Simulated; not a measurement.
# CH2B2 at 6 levels of theory: results, times and hardware

CH2B2 has 5 atoms, and is taken here as neutral and with spin multiplicity 1. A run at the CCSD(T)/def2-TZVPP level (121 basis functions) needed 14 s, on 2 threads of an Intel Xeon at 2.5 GHz. Every run below took under a minute.

Neighbour distances: B–C 1.47 Å, B–B 1.59 Å, B–H 1.20 Å. Single points, computed with an electronic-structure code. Settings: def2-TZVPP (121 functions). Hardware for each run: 2 threads of an Intel Xeon at 2.5 GHz.
- PBE-D4: 2.5 s; energy −88.61959 hartree
- r²SCAN-D4: 3.3 s; energy −88.69288 hartree
- B3LYP-D4: 2.5 s; energy −88.78116 hartree
- PBE0-D4: 2.1 s; energy −88.63087 hartree, HOMO–LUMO gap 2.34 eV
- ωB97M-V: 11 s; energy −88.71975 hartree
- CCSD(T) (3 frozen orbitals): 14 s; energy −88.53618 hartree, correlation energy −0.35429 hartree

On like hardware and at like settings, r²SCAN-D4 took about 1.4 times as long as PBE-D4, ωB97M-V about 4.5 times and CCSD(T) about 5.7 times.

The CCSD(T) run was launched with `dft run in.yaml --threads 2 --pin off --events-out ev --progress --plain --max-ram 4352MiB`.

Each time is the wall time of a single run on a shared host, where other jobs can slow it. The times of the program are those of a development build of December 2026. Unless noted, its times include a search for a lower state from other starts. The results hold for the settings shown, and need not be converged.
